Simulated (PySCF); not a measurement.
# What PBE and B3LYP cost for C5H6F2

C5H6F2 (SMILES C=CC1CC1(F)F) has 13 atoms, and is taken here as neutral and with spin multiplicity 1. An NMR calculation at the B3LYP/pcSseg-1 level (149 basis functions) finished in 20 s in PySCF, on 1 thread of an Arm Neoverse N1. Every run below took under a minute.

Neighbour distances: C–F 1.34 Å, C–C 1.33 to 1.55 Å, C–H 1.09 to 1.10 Å. NMR calculations, computed with PySCF 2.14.0 (with in-house routines). Settings: pcSseg-1 (149 functions); density fitting. Each one ran with 1 thread of an Arm Neoverse N1.

| Method | Mean C shielding (ppm) | Mean H shielding (ppm) | HOMO–LUMO gap (eV) | Wall time |
| --- | --- | --- | --- | --- |
| BLYP | 87.4 | 27.95 | 5.14 | 28 s |
| PBE | 92.5 | 27.70 | 5.15 | 28 s |
| B3LYP | 92.1 | 27.94 | 6.89 | 20 s |
| B97-2 | 99.1 | 27.89 | 7.03 | 20 s |
| PBE0 | 98.1 | 27.74 | 7.34 | 20 s |

On like hardware and at like settings, PBE0 took about 0.70 times as long as PBE. A ratio under one can come from fewer iterations or a quieter host.

Each time is the wall time of a single run on a shared host, where other jobs can slow it. The results hold for the settings shown, and need not be converged.
